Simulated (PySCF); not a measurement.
C2H9P3Se: results and run times by method

C2H9P3Se (SMILES CP(C)[PH](P)=[Se]) has 15 atoms, and is taken here as neutral and with spin multiplicity 1. An NMR calculation at the PBE0/pcSseg-1 level (192 basis functions) took 27 s in PySCF, on 1 thread of an Arm Neoverse V2. Every run below took under a minute.

Neighbour distances include: P–Se 2.10 Å, P–P 2.22 to 2.24 Å, C–P 1.85 Å, P–H 1.43 Å. NMR calculations, computed with PySCF 2.14.0 (with in-house routines). Settings: pcSseg-1 (192 functions); density fitting. Hardware for each run: 1 thread of an Arm Neoverse V2.

Method  Mean C shielding (ppm)  Mean H shielding (ppm)  HOMO–LUMO gap (eV)  Wall time  Notes
PBE0    172.8                   28.87                   5.32                27 s       continuum solvent, tetrahydrofuran
WP04    158.3                   29.42                   4.00                26 s

No cost ratio is given, since the runs differ in settings.

Each time is the wall time of a single run on a shared host, where other jobs can slow it. The results hold for the settings shown, and need not be converged.
